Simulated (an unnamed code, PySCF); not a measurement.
# What PBE and CCSD(T) cost for C4H8Si

C4H8Si (SMILES CC#C[SiH2]C) has 13 atoms, and is taken here as neutral and with spin multiplicity 1. A run at the CCSD(T)/def2-TZVPP level (278 basis functions) needed 2.3 min in the unnamed code, on 4 threads of an Arm Neoverse V2.

Neighbour distances: Si–C 1.82 to 1.87 Å, C–C 1.21 to 1.45 Å, Si–H 1.49 Å, C–H 1.09 Å. Single points, computed with the unnamed code. Hardware for each run: 4 threads of an Arm Neoverse V2.

| Method | Basis | Energy (hartree) | Correlation energy (hartree) | HOMO–LUMO gap (eV) | Dipole (D) | Wall time | Notes |
| --- | --- | --- | --- | --- | --- | --- | --- |
| PBE-D4 | def2-TZVPP (278 functions) | −446.39459 | – | 5.74 | 1.48 | 2.1 s | also forces |
| r²SCAN-D4 | def2-TZVPP (278 functions) | −446.63598 | – | 6.27 | 1.54 | 3.8 s | also forces |
| PBE0-D4 | def2-TZVPP (278 functions) | −446.44563 | – | 7.83 | – | 2.4 s |  |
| ωB97M-V | def2-TZVPP (278 functions) | −446.65377 | – | 11.83 | 1.45 | 9.5 s | also forces |
| ωB97X-V | def2-TZVPP (278 functions) | −446.66753 | – | 12.22 | – | 6.5 s |  |
| B2PLYP | def2-TZVPP (278 functions) | −446.49441 | – | – | – | 4.6 s | 9 frozen orbitals |
| MP2 | def2-QZVPP (538 functions) | −445.94456 | −0.82671 | – | – | 20 s | 9 frozen orbitals |
| CCSD(T) | def2-TZVPP (278 functions) | −445.96342 | −0.86146 | – | – | 2.3 min | 9 frozen orbitals |

At the same numerical settings on the same kind of machine, r²SCAN-D4/def2-TZVPP took about 1.8 times as long as PBE-D4/def2-TZVPP, and ωB97M-V/def2-TZVPP about 4.5 times. No ratio to PBE-D4/def2-TZVPP is drawn for the other higher levels, since the runs differ in settings.

Another geometry was used too. Neighbour distances: Si–C 1.83 to 1.88 Å, C–C 1.22 to 1.45 Å, Si–H 1.50 Å, C–H 1.10 Å. NMR calculations, run with PySCF 2.14.0 (with in-house routines). Settings: pcSseg-2 (299 functions); density fitting. Each one ran with 1 thread of an Arm Neoverse V2.

| Method | Mean C shielding (ppm) | Mean H shielding (ppm) | HOMO–LUMO gap (eV) |
| --- | --- | --- | --- |
| PBE | 130.1 | 29.23 | 5.61 |
| B3LYP | 129.6 | 29.49 | 7.20 |

The CCSD(T)/def2-TZVPP run was launched with `dft run in.yaml --threads 4 --pin off --events-out ev --progress --plain --max-ram 10444MiB`.

Each time is the wall time of a single run on a host shared with other jobs, which makes it rough. The times of the unnamed code are those of a development build of December 2026. Unless noted, its times include a search for a lower state from other starts. The results hold for the settings shown, and need not be converged.
